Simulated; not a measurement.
# What HF and r²SCAN cost for AlSnSiH3F2

AlSnSiH3F2 has 8 atoms, and is taken here as neutral and with spin multiplicity 1. A run at the r²SCAN-D4/def2-SVP level (105 basis functions) needed 1.4 s, on 2 threads of an Intel Xeon 6975P-C (Granite Rapids). Every run below took under ten seconds.

Neighbour distances include: Sn–Si 2.53 Å, Al–Sn 2.64 Å, Al–Si 2.89 Å, Al–F 1.66 to 1.67 Å. Single points, computed with an electronic-structure code. Each run used 2 threads of an Intel Xeon 6975P-C (Granite Rapids).
- r²SCAN-D4 (def2-SVP, 105 functions; no search from other starts; core potential): 1.4 s; energy −947.44261 hartree, HOMO–LUMO gap 2.70 eV
- HF (STO-3G, 58 functions): 0.42 s; energy −6685.73659 hartree

No ratio is drawn from the two times, since the runs differ in settings.

The r²SCAN-D4/def2-SVP run was launched with `dft run input.yaml --threads 2 --pin off --max-ram 4350MiB --events-out events.jsonl --progress --plain --runs-dir runs`.

Times are wall-clock times, each measured once on a shared host, where other jobs can slow it. The program was a development build of December 2026, and later builds may differ in speed. Unless noted, its times include a search for a lower state from other starts. The results hold for the settings shown, and need not be converged.
